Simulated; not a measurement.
# What PBEsol and r²SCAN cost for RuAsTe

The system is a crystal of composition RuAsTe. A relaxation of cell and atoms at the r²SCAN+rVV10 level (6 atoms, 6×6×4 k mesh) needed 63 s, on 2 threads of an Arm Neoverse V1.

Starting cell: 6 atoms, space group P6_3/mmc, edges of 4.146, 4.146 and 7.934 Å, angles of 90°, 90° and 120°, 19.68 Å³ per atom. Relaxation of cell and atoms, run with an electronic-structure code. Settings: plane waves to 500 eV with PAW; a 6×6×4 k mesh; no spin polarisation. r²SCAN+rVV10 took 63 s on 2 threads of an Arm Neoverse V1. Result: relaxed volume 20.12 Å³/atom, no gap.

Starting cell: 6 atoms, space group P6_3/mmc, edges of 3.907, 3.907 and 9.050 Å, angles of 90°, 90° and 120°, 19.94 Å³ per atom. Relaxation of cell and atoms, computed with an electronic-structure code. Settings: plane waves to 420 eV with PAW; a 6×6×2 k mesh; no spin polarisation. PBEsol took 20 s on 2 threads of an Arm Neoverse V1. Result: relaxed volume 19.68 Å³/atom, no gap.

The r²SCAN+rVV10 run was launched with `dft run input.yaml --threads 2 --pin off --max-ram 2211MiB --backend cpu --events-out ev --progress --plain --runs-dir out`.

Each time is the wall time of a single run on a shared host, where other jobs can slow it. The times of the program are those of a development build of December 2026. Results belong to these settings; their convergence is not shown here.
